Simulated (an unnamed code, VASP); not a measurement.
The cost of calculations on LiMgH14O7Cl3

The system is a periodic cell of composition LiMgH14O7Cl3. A run at the r²SCAN level (26 atoms, 4×4×4 k mesh) finished in 92 s in the unnamed code, on 1 thread of an Intel Xeon 6975P-C (Granite Rapids).

Cell: 26 atoms, space group P1, edges of 6.676, 6.690 and 6.894 Å, angles of 88.2°, 11.82 Å³ per atom. Single points with forces and stress, run with the unnamed code. Settings: a 4×4×4 k mesh; no spin polarisation.

Method      Basis        Gap (eV)  Pressure (GPa)  Largest force (eV/Å)  Wall time  Hardware                                       Notes
PBE-D3(BJ)  PAW, 420 eV  5.07      −1.3            0.257                 13 s       4 threads, Arm Neoverse V2
r²SCAN      PAW, 500 eV  5.64      −2.3            0.709                 92 s       1 thread, Intel Xeon 6975P-C (Granite Rapids)  also populations and field gradients

No cost ratio is given, since the runs differ in hardware and settings.

The cell is the same as above. Single point with forces, stress and field gradients, run with VASP 6.6.1. Settings: plane waves to 720 eV with PAW (Cl, H, Li_sv, Mg, O); a 4×4×4 k mesh; no spin polarisation. r²SCAN result: gap 5.64 eV, pressure −2.4 GPa, largest force 0.574 eV/Å.

The forces show that the atoms are well away from equilibrium.

The r²SCAN (unnamed code) run was launched with:
    dft run input.yaml --threads 1 --pin off --max-ram 2560MiB --backend cpu --events-out ev --progress --plain --runs-dir out

Times are wall-clock times, each measured once on a shared host, where other jobs can slow it. The times of the unnamed code are those of a development build of December 2026. Gaps are read on the k mesh, which can miss the band edges. Results belong to these settings; their convergence is not shown here.
